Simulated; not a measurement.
How long does PBE0 take for C4H10Te?

C4H10Te (SMILES CC(C)(C)[TeH]) has 15 atoms, and is taken here as neutral and with spin multiplicity 3, which need not be its ground state. A run at the PBE0/def2-SVPD level (195 basis functions) finished in 28 s, on 2 threads of an Arm Neoverse N1. Every run below took under a minute.

Neighbour distances: C–Te 2.25 Å, C–C 1.53 Å, Te–H 1.68 Å, C–H 1.11 Å. Single point, run with an electronic-structure code. Settings: def2-SVPD (195 functions); unrestricted; core potential. PBE0 took 28 s on 2 threads of an Arm Neoverse N1. Result: energy −426.04472 hartree.

Another geometry was used too. Neighbour distances: C–Te 2.20 Å, C–C 1.52 Å, Te–H 1.65 Å, C–H 1.09 Å. Single point, run with an electronic-structure code. Settings: def2-SVP (132 functions); unrestricted; no search from other starts; core potential. r²SCAN-D4 took 11 s on 2 threads of an Arm Neoverse N1. Result: energy −426.21648 hartree.

The PBE0/def2-SVPD run was launched with:
    dft run input.yaml --threads 2 --pin off --max-ram 4350MiB --events-out events.jsonl --progress --plain --runs-dir runs

Each time is the wall time of a single run on a host shared with other jobs, which makes it rough. The times of the program are those of a development build of December 2026. Unless noted, its times include a search for a lower state from other starts. Results belong to these settings; their convergence is not shown here.
